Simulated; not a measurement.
# The cost of calculations on CClGaNO

CClGaNO has 5 atoms, and is taken here as neutral and with spin multiplicity 2. A run at the CCSD(T)/def2-SVP level (92 basis functions) finished in 35 s, on 1 thread of an Arm Neoverse V2.

Neighbour distances: Ga–Cl 2.16 Å, Ga–N 1.84 Å, C–O 1.17 Å, C–N 1.21 Å. Single points, computed with an electronic-structure code. Settings: def2-SVP (92 functions); unrestricted. Hardware for each run: 1 thread of an Arm Neoverse V2.

| Method | Energy (hartree) | Correlation energy (hartree) | Wall time | Notes |
| --- | --- | --- | --- | --- |
| PBE | −2552.02700 | – | 3.9 s |  |
| r²SCAN | −2552.56410 | – | 9.6 s |  |
| HF | −2549.48744 | – | 2.7 s |  |
| B3LYP | −2552.74087 | – | 5.1 s |  |
| PBE0-D4 | −2552.09793 | – | 5.4 s |  |
| ωB97M-V | −2552.51503 | – | 21 s |  |
| MP2 | −2550.25990 | −0.77246 | 2.4 s | 17 frozen orbitals |
| CCSD(T) | −2550.28981 | −0.80237 | 35 s | 17 frozen orbitals |

No ratio to PBE is drawn for the higher levels, because of different settings or searches for a lower state. MP2 gives 96 % of the correlation energy of CCSD(T).

The CCSD(T) run was launched with `dft run run.yaml --threads 1 --pin off --max-ram 3480MiB --events-out events.jsonl --progress --plain --runs-dir runs`.

Times are wall-clock times, each measured once on a shared host, where other jobs can slow it. The times of the program are those of a development build of December 2026. Unless noted, its times include a search for a lower state from other starts. Results belong to these settings; their convergence is not shown here.
